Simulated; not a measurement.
# What LDA and B3LYP cost for C4H12AgPS

C4H12AgPS has 19 atoms, and is taken here with a charge of −1 and with spin multiplicity 2. A run at the B3LYP/def2-TZVPD level (385 basis functions) needed 35 s, on one NVIDIA H100 GPU and 4 threads of an AMD EPYC 7R13 (Zen 3).

Neighbour distances include: Ag–S 2.32 Å, Ag–P 2.35 Å, C–S 1.82 Å, C–P 1.82 Å. Single points, computed with an electronic-structure code. Settings: unrestricted. Each run used one NVIDIA H100 GPU and 4 threads of an AMD EPYC 7R13 (Zen 3).

| Method | Basis | Energy (hartree) | Wall time | Notes |
| --- | --- | --- | --- | --- |
| LDA | ANO-RCC-VTZP (424 functions) | −6207.01289 | 28 s | also forces |
| B3LYP | def2-TZVPD (385 functions) | −1046.41919 | 35 s | core potential |

No ratio is drawn from the two times, since the runs differ in settings.

The B3LYP/def2-TZVPD run was launched with `dft run in.yaml --threads 4 --pin off --events-out ev --progress --plain --max-ram 41984MiB --backend cuda --devices 0, --max-vram 37GiB`.

Each time is the wall time of a single run on a shared host, where other jobs can slow it. Other jobs may have used the GPU too. The times of the program are those of a development build of December 2026. Unless noted, its times include a search for a lower state from other starts. Results belong to these settings; their convergence is not shown here.
